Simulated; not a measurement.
How long does CCSD(T) take for CH8BFNSi?

CH8BFNSi (SMILES C[SiH2][NH2+]BF) has 13 atoms, and is taken here with a charge of +1 and with spin multiplicity 1. A run at the CCSD(T)/def2-SVP level (114 basis functions) needed 17 s, on 2 threads of an AMD EPYC 7R43 (Zen 3). Every run below took under a minute.

Neighbour distances include: Si–N 1.96 Å, Si–C 1.86 Å, B–F 1.30 Å, B–N 1.52 Å. Single points, run with an electronic-structure code. Each run used 2 threads of an AMD EPYC 7R43 (Zen 3).

Method   Basis                       Energy (hartree)  Correlation energy (hartree)  HOMO–LUMO gap (eV)  Wall time  Notes
PBE0     def2-SVPD (171 functions)   −511.09240        –                             8.43                8.7 s      also forces
MP2      def2-TZVPP (278 functions)  −510.87528        −0.85375                      –                   11 s       9 frozen orbitals
CCSD(T)  def2-SVP (114 functions)    −510.40593        −0.75198                      –                   17 s       9 frozen orbitals

No ratio to PBE0/def2-SVPD is drawn for MP2/def2-TZVPP or CCSD(T)/def2-SVP, since the runs differ in settings.

Another geometry was used too. Neighbour distances include: Si–N 2.00 Å, Si–C 1.88 Å, B–F 1.29 Å, B–N 1.48 Å. Single point, run with an electronic-structure code. Settings: def2-SVP (114 functions); no search from other starts. r²SCAN-D4 took 3.9 s on 2 threads of an AMD EPYC 7R43 (Zen 3). Result: energy −511.30081 hartree, HOMO–LUMO gap 7.22 eV.

The CCSD(T)/def2-SVP run was launched with:
    dft run input.yaml --threads 2 --pin off --max-ram 4350MiB --events-out events.jsonl --progress --plain --runs-dir runs

Times are wall-clock times, each measured once on a shared host, where other jobs can slow it. The times of the program are those of a development build of December 2026. Unless noted, its times include a search for a lower state from other starts. Results belong to these settings; their convergence is not shown here.
